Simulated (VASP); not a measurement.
# How long does B3LYP take for SnH2O2?

The system is SnH2O2 in a periodic box. A run at the B3LYP-D4 level (5 atoms, 1×1×1 k mesh) needed 11 min in VASP, with 1 MPI rank on an Intel Xeon Platinum 8488C (Sapphire Rapids).

Cell: 5 atoms, edges of 13.000, 11.000 and 11.000 Å, angles of 90°. Single points with forces and stress, computed with VASP 6.6.1. Settings: plane waves to 520 eV with PAW (H, O, Sn_d); a 1×1×1 k mesh; no spin polarisation. Each one ran with 1 MPI rank on an Intel Xeon Platinum 8488C (Sapphire Rapids).
- LDA: 78 s; gap 3.67 eV, largest force 0.840 eV/Å
- PBE: 1.9 min; gap 3.69 eV, largest force 0.904 eV/Å
- B3LYP-D4 (PRECFOCK = Fast; also fields on a grid): 11 min; gap 5.11 eV, largest force 0.684 eV/Å

No ratio to PBE is drawn for B3LYP-D4, since the runs differ in settings. The gap is 1.42 eV wider with B3LYP-D4 than with PBE. The forces show that the atoms are well away from equilibrium. The time of B3LYP-D4 includes a first step with PBE, which took 2.6 min.

Each step of the B3LYP-D4 run was launched with `mpirun -np 1 vasp_gam > vasp.out`.

Each time is the wall time of a single run on a host shared with other jobs, which makes it rough. Gaps lie between the cell's highest filled and lowest empty level on the k mesh. Results belong to these settings; their convergence is not shown here.
